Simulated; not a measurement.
# How long does CCSD(T) take for CH8BCl2NSi?

CH8BCl2NSi (SMILES C[B-](Cl)(Cl)[NH2+][SiH3]) has 14 atoms, and is taken here as neutral and with spin multiplicity 1. A run at the CCSD(T)/def2-TZVPP level (331 basis functions) finished in 9.4 min, on 8 threads of an AMD EPYC.

Neighbour distances include: B–Cl 1.85 to 1.87 Å, Si–N 1.83 Å, B–N 1.62 Å, B–C 1.59 Å. Single points, computed with an electronic-structure code.

| Method | Basis | Energy (hartree) | Correlation energy (hartree) | HOMO–LUMO gap (eV) | Dipole (D) | Wall time | Hardware | Notes |
| --- | --- | --- | --- | --- | --- | --- | --- | --- |
| LDA | def2-TZVPP (331 functions) | −1327.35796 | – | 5.01 | – | 4.0 s | 8 threads, AMD EPYC |  |
| revPBE-D4 | def2-TZVPP (331 functions) | −1332.40017 | – | 5.14 | – | 4.8 s | 8 threads, AMD EPYC |  |
| B97M-V | def2-TZVPP (331 functions) | −1332.32815 | – | 5.68 | – | 16 s | 8 threads, AMD EPYC |  |
| r²SCAN-D4 | def2-TZVPP (331 functions) | −1332.47849 | – | 5.86 | 5.24 | 9.6 s | 8 threads, AMD EPYC | also forces |
| HF | 6-31G* (112 functions) | −1329.66316 | – | – | 6.21 | 4.1 s | 8 threads, AMD EPYC | unrestricted; also forces |
| HSE06-D4 | def2-TZVPP (331 functions) | −1332.04035 | – | 6.50 | – | 10 s | 8 threads, AMD EPYC |  |
| PBE0-D4 | def2-TZVPP (331 functions) | −1332.07104 | – | 7.28 | – | 9.1 s | 8 threads, AMD EPYC |  |
| ωB97X-V | def2-TZVPP (331 functions) | −1332.42391 | – | 11.62 | – | 17 s | 8 threads, AMD EPYC |  |
| PBE-QIDH | def2-TZVPP (331 functions) | −1331.79857 | – | – | – | 13 s | 8 threads, AMD EPYC | 18 frozen orbitals |
| MP2 | def2-TZVPP (331 functions) | −1330.83413 | −1.02801 | – | – | 8.5 s | 4 threads, AMD EPYC 7R32 | 18 frozen orbitals |
| RPA@PBE | def2-TZVPP (331 functions) | −1331.46924 | −1.73391 | – | – | 14 s | 8 threads, AMD EPYC | 18 frozen orbitals |
| CCSD(T) | def2-TZVPP (331 functions) | −1330.95141 | −1.14529 | – | – | 9.4 min | 8 threads, AMD EPYC | 18 frozen orbitals |

On like hardware and at like settings, PBE-QIDH/def2-TZVPP took about 3.3 times as long as LDA/def2-TZVPP, RPA@PBE/def2-TZVPP about 3.4 times and CCSD(T)/def2-TZVPP about 140 times. No ratio to LDA/def2-TZVPP is drawn for r²SCAN-D4/def2-TZVPP or MP2/def2-TZVPP, since the runs differ in hardware or settings. MP2/def2-TZVPP gives 90 % of the correlation energy of CCSD(T)/def2-TZVPP.

The CCSD(T)/def2-TZVPP run was launched with `dft run in.yaml --threads 8 --pin off --events-out ev --progress --plain --max-ram 20889MiB`.

Times are wall-clock times, each measured once on a host shared with other jobs, which makes it rough. The program was a development build of December 2026, and later builds may differ in speed. Unless noted, its times include a search for a lower state from other starts. The results hold for the settings shown, and need not be converged.
